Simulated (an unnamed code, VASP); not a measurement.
# The cost of calculations on Li5AuO4

The system is a crystal of composition Li5AuO4. A relaxation of cell and atoms at the r²SCAN+rVV10 level (10 atoms, 8×8×2 k mesh) finished in 55 s in the unnamed code, on 4 threads of an Arm Neoverse V1.

Starting cell: 10 atoms, space group P4/mmm, edges of 2.698, 2.698 and 16.183 Å, angles of 90°, 11.78 Å³ per atom. Relaxation of cell and atoms, computed with the unnamed code. Settings: plane waves to 500 eV with PAW; an 8×8×2 k mesh; no spin polarisation. r²SCAN+rVV10 took 55 s on 4 threads of an Arm Neoverse V1. Result: relaxed volume 10.86 Å³/atom, no gap.

The cell is the same as at the start above. Single point with forces and stress, run with VASP 6.6.1. Settings: plane waves to 750 eV with PAW (Au, Li_sv, O); an 8×8×2 k mesh; no spin polarisation; PBEsol with 1 MPI rank on an Intel Xeon (Emerald Rapids). Result: no gap, pressure 0.0 GPa, largest force 0.038 eV/Å.

The r²SCAN+rVV10 run was launched with `dft run input.yaml --threads 4 --pin off --max-ram 4608MiB --backend cpu --events-out ev --progress --plain --runs-dir out`.

Times are wall-clock times, each measured once on a host shared with other jobs, which makes it rough. The times of the unnamed code are those of a development build of December 2026. Results belong to these settings; their convergence is not shown here.
